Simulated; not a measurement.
# SiNH3SO at 7 levels of theory: results, times and hardware

SiNH3SO (SMILES N[SiH]1OS1) has 7 atoms, and is taken here as neutral and with spin multiplicity 1. A run at the CCSD(T)/def2-TZVPP level (188 basis functions) needed 2.3 min, on 8 threads of an Arm Neoverse N1. Every run below took under five minutes.

Neighbour distances include: Si–S 2.08 Å, S–O 1.74 Å, Si–O 1.71 Å, Si–N 1.79 Å. The geometry need not be a minimum. Single points with forces, computed with an electronic-structure code. Settings: def2-TZVPP (188 functions). Each one ran with 8 threads of an Arm Neoverse N1.

| Method | Energy (hartree) | Correlation energy (hartree) | HOMO–LUMO gap (eV) | Dipole (D) | Wall time | Notes |
| --- | --- | --- | --- | --- | --- | --- |
| BLYP-D4 | −819.52313 | – | – | 3.24 | 1.4 s |  |
| PBE-D4 | −819.08294 | – | – | 3.20 | 1.3 s |  |
| r²SCAN-D4 | −819.42175 | – | – | 3.30 | 2.7 s |  |
| PBE0-D4 | −819.13843 | – | 5.17 | 3.33 | 2.5 s |  |
| ωB97M-V | −819.46011 | – | – | 3.38 | 6.0 s |  |
| ωB97X-V | −819.38517 | – | – | 3.42 | 4.7 s |  |
| CCSD(T) | −818.38581 | −0.79446 | – | – | 2.3 min | 12 frozen orbitals |

With matching settings and hardware, r²SCAN-D4 took about 2.1 times as long as PBE-D4, ωB97M-V about 4.6 times and CCSD(T) about 100 times.

The CCSD(T) run was launched with `dft run in.yaml --threads 8 --pin off --events-out ev --progress --plain --max-ram 10444MiB`.

Times are wall-clock times, each measured once on a shared host, where other jobs can slow it. The program was a development build of December 2026, and later builds may differ in speed. Unless noted, its times include a search for a lower state from other starts. The results hold for the settings shown, and need not be converged.
